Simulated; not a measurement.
# What PBE and r²SCAN cost for Zr3CdC

The system is a crystal of composition Zr3CdC. A run at the r²SCAN level (5 atoms, 8×8×8 k mesh) finished in 39 s, on 1 thread of an AMD EPYC 9R45 (Zen 5). Every run below took under a minute.

Cell: 5 atoms, space group Pm-3m, edges of 4.572 Å, angles of 90°, 19.12 Å³ per atom. Single points with forces, stress, bands on a path, DOS, Bader charges, populations and fields on a grid, computed with an electronic-structure code. Settings: an 8×8×8 k mesh; no spin polarisation. Each one ran with 1 thread of an AMD EPYC 9R45 (Zen 5).
- PBE (plane waves to 420 eV with PAW): 33 s; no gap, pressure 0.0 GPa
- r²SCAN (plane waves to 500 eV with PAW): 39 s; no gap, pressure −0.6 GPa

No ratio is drawn from the two times, since the runs differ in settings.

The r²SCAN run was launched with `dft run input.yaml --threads 1 --pin off --max-ram 2048MiB --backend cpu --events-out ev --progress --plain --runs-dir out`.

Each time is the wall time of a single run on a host shared with other jobs, which makes it rough. The program was a development build of December 2026, and later builds may differ in speed. Results belong to these settings; their convergence is not shown here.
